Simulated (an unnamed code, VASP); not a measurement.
# What PBE and G₀W₀@PBE cost for PbSe

The system is a crystal of composition PbSe. A run at the G₀W₀@PBE level (4 atoms, 6×6×2 k mesh) took 10 min in the unnamed code, on 2 threads of an Intel Xeon 6975P-C (Granite Rapids).

Cell: 4 atoms, space group P6_3/mmc, edges of 5.174, 5.174 and 6.213 Å, angles of 90°, 90° and 120°, 36.01 Å³ per atom. Single points, run with the unnamed code. Settings: no spin polarisation.

| Method | Basis | k mesh | Gap (eV) | Pressure (GPa) | Wall time | Hardware | Notes |
| --- | --- | --- | --- | --- | --- | --- | --- |
| PBE | PAW, 420 eV | 6×6×4 | 1.16 | 0.8 | 4.3 s | 2 threads, Arm Neoverse V1 | also forces, stress and bands on a path |
| r²SCAN | PAW, 500 eV | 6×6×4 | 1.48 | 0.0 | 8.6 s | 2 threads, Arm Neoverse V1 | also forces, stress and bands on a path |
| HSE06 | PAW, 420 eV | 6×6×2 | 1.67 | 0.7 | 37 s | 4 threads, Arm Neoverse V1 | also forces and stress |
| G₀W₀@PBE | PAW, 420 eV | 6×6×2 | 1.54 | – | 10 min | 2 threads, Intel Xeon 6975P-C (Granite Rapids) | 541 empty bands; screening to 140 eV; contour deformation |

No ratio to PBE is drawn for r²SCAN, HSE06 or G₀W₀@PBE, since the runs differ in hardware or settings. The 1.54 eV of G₀W₀@PBE is a quasiparticle gap; its starting point has 1.13 eV.

Starting cell: 4 atoms, space group P6_3/mmc, edges of 4.308, 4.308 and 7.576 Å, angles of 90°, 90° and 120°, 30.45 Å³ per atom. Relaxations of cell and atoms, run with VASP 6.6.1. Settings: plane waves to 600 eV with PAW (Pb_d, Se); a 6×6×4 k mesh; no spin polarisation. Each run used 1 MPI rank on an Intel Xeon Platinum 8488C (Sapphire Rapids).

| Method | Relaxed volume (Å³/atom) | Gap (eV) |
| --- | --- | --- |
| LDA | 27.94 | none |
| r²SCAN | 29.89 | 0.12 |

The cell relaxes to 29.89 Å³ per atom with r²SCAN, against 27.94 with LDA.

Starting cell: 4 atoms, space group P6_3/mmc, edges of 4.274, 4.274 and 7.555 Å, angles of 90°, 90° and 120°, 29.87 Å³ per atom. Relaxation of cell and atoms, computed with the unnamed code. Settings: plane waves to 420 eV with PAW; a 6×6×2 k mesh; no spin polarisation. HSE06 took 5.2 min on 2 threads of an Intel Xeon at 2.5 GHz (Skylake/Cascade Lake). Result: relaxed volume 29.89 Å³/atom, gap 0.11 eV.

The G₀W₀@PBE run was launched with `dft run input.yaml --threads 2 --pin off --max-ram 3686MiB --backend cpu --events-out ev --progress --plain --runs-dir out`.

Each time is the wall time of a single run on a shared host, where other jobs can slow it. The unnamed code was a development build of December 2026, and later builds may differ in speed. Gaps are read on the k mesh, which can miss the band edges. Results belong to these settings; their convergence is not shown here.
